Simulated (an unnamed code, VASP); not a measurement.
# Ag10: results and run times by method

The system is an interface cell of composition Ag10. A relaxation of the atoms and part of the cell at the r²SCAN level (10 atoms, 12×12×5 k mesh) needed 26 min in the unnamed code, on 4 threads of an Intel Xeon Platinum 8259CL (Cascade Lake).

Starting cell: 10 atoms, edges of 2.902, 6.489 and 11.784 Å, angles of 90°, 90° and 102.9°. Relaxation of the atoms and part of the cell, computed with the unnamed code. Further output: fields on a grid. Settings: plane waves to 500 eV with PAW (an earlier set); a 12×12×5 k mesh; no spin polarisation. r²SCAN took 26 min on 4 threads of an Intel Xeon Platinum 8259CL (Cascade Lake). Result: no gap.

Another structure of this composition: 10 atoms, edges of 4.148, 5.080 and 10.148 Å, angles of 90°, 90° and 114.1°. Single point with forces and stress, run with VASP 6.6.1. Settings: plane waves to 400 eV with PAW (Ag); a 10×10×5 k mesh; no spin polarisation; PBE, with 1 MPI rank on an Intel Xeon (Emerald Rapids). Result: no gap.

The r²SCAN run was launched with `dft run input.yaml --threads 4 --pin off --max-ram 10240MiB --backend cpu --events-out ev --progress --plain --runs-dir out`.

Times are wall-clock times, each measured once on a shared host, where other jobs can slow it. The unnamed code was a development build of December 2026, and later builds may differ in speed. Results belong to these settings; their convergence is not shown here.
